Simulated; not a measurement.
What PBE and HSE06 cost for W17Se35Cl

The system is a supercell of composition W17Se35Cl with a charge of −2 per cell. A run at the HSE06 level (53 atoms, 1×1×1 shifted k mesh) finished in 3.1 min, on one NVIDIA H100 GPU and 2 threads of an AMD EPYC 7R13 (Zen 3), building on an earlier run. Every run below took under five minutes.

Cell: 53 atoms, edges of 9.750, 9.750 and 12.826 Å, angles of 90°, 90° and 120°, 19.92 Å³ per atom. Single points with forces, run with an electronic-structure code. Settings: a 1×1×1 shifted k mesh; spin-polarised; total moment held. Each run used one NVIDIA H100 GPU and 2 threads of an AMD EPYC 7R13 (Zen 3).

Method  Basis                         Gap (eV)  Largest force (eV/Å)  Net moment (μB)  Wall time  Notes
PBE     PAW (an earlier set), 550 eV  0.18      0.038                 1.00             6.4 s
r²SCAN  PAW (an earlier set), 500 eV  0.33      0.415                 1.00             16 s
HSE06   PAW (an earlier set), 420 eV  –         0.599                 –                3.1 min    started from an earlier run; also populations, field gradients and analysis of states

No ratio to PBE is drawn for r²SCAN or HSE06, since the runs differ in settings. At one k point in this cell, the results of HSE06 may be off.

Times are wall-clock times, each measured once on a host shared with other jobs, which makes it rough. Other jobs may have used the GPU too. The times of the program are those of a development build of December 2026. With spin, its times can include a search for a lower state. Gaps lie between the cell's highest filled and lowest empty level on the k mesh. The 1×1×1 mesh is coarse, and a denser one would cost more. The results hold for the settings shown, and need not be converged.
